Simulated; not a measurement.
# How long does HSE06 take for Ga16As15N?

The system is a periodic cell of composition Ga16As15N. A run at the HSE06 level (64 atoms, 1×1×1 k mesh) finished in 55 s, on one NVIDIA GB300 GPU and 8 threads of an Arm Neoverse V2. Every run below took under a minute.

Cell: 64 atoms, edges of 11.169 Å, angles of 90°, 21.77 Å³ per atom. Single points with forces, populations and analysis of states, computed with an electronic-structure code. Settings: a 1×1×1 k mesh; no spin polarisation. Hardware for each run: one NVIDIA GB300 GPU and 8 threads of an Arm Neoverse V2.

| Method | Basis | Gap (eV) | Largest force (eV/Å) | Wall time |
| --- | --- | --- | --- | --- |
| r²SCAN | PAW, 500 eV | 0.31 | 0.155 | 6.2 s |
| HSE06 | PAW, 420 eV | 0.77 | 0.099 | 55 s |

No cost ratio is given, since the runs differ in settings.

The HSE06 run was launched with `dft run in.yaml --threads 8 --pin off --max-ram 76000MiB --runs-dir r --events-out ev --progress --plain --backend cuda --devices 0,`.

Times are wall-clock times, each measured once on a host shared with other jobs, which makes it rough. Other jobs may have used the GPU too. The times of the program are those of a development build of December 2026. Gaps are read on the k mesh, which can miss the band edges. The results hold for the settings shown, and need not be converged.
